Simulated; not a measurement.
# What PBEsol and HSE06 cost for YZn47S47

The system is a supercell of composition YZn47S47. A run at the HSE06 level (95 atoms, 1×1×1 shifted k mesh) needed 3.4 min, on one NVIDIA GB300 GPU and 8 threads of an Arm Neoverse V2. Every run below took under five minutes.

Cell: 95 atoms, edges of 11.347, 13.102 and 12.415 Å, angles of 90°, 19.43 Å³ per atom. Single point with forces, populations and analysis of states, computed with an electronic-structure code. Settings: plane waves to 420 eV with PAW; a 1×1×1 shifted k mesh; spin-polarised; symmetry off. HSE06 took 3.4 min on one NVIDIA GB300 GPU and 8 threads of an Arm Neoverse V2. Result: largest force 0.083 eV/Å.

At one k point in this cell, the results of HSE06 may be off.

Starting cell: 95 atoms, edges of 11.347, 13.102 and 12.415 Å, angles of 90°, 19.43 Å³ per atom. Its atoms' positions may differ from those above. Relaxation of the atoms, run with an electronic-structure code. Further output: populations. Settings: plane waves to 420 eV with PAW; a 1×1×1 shifted k mesh; spin-polarised; symmetry off. PBEsol took 35 s on one NVIDIA GB300 GPU and 8 threads of an Arm Neoverse V2. Result: gap 0.30 eV, net moment 1.00 μB.

The HSE06 run was launched with `dft run in.yaml --threads 8 --pin off --max-ram 118750MiB --runs-dir r --events-out ev --progress --plain --backend cuda --devices 0,`.

Times are wall-clock times, each measured once on a host shared with other jobs, which makes it rough. Other jobs may have used the GPU too. The program was a development build of December 2026, and later builds may differ in speed. With spin, its times can include a search for a lower state. Gaps lie between the cell's highest filled and lowest empty level on the k mesh. Results belong to these settings; their convergence is not shown here.
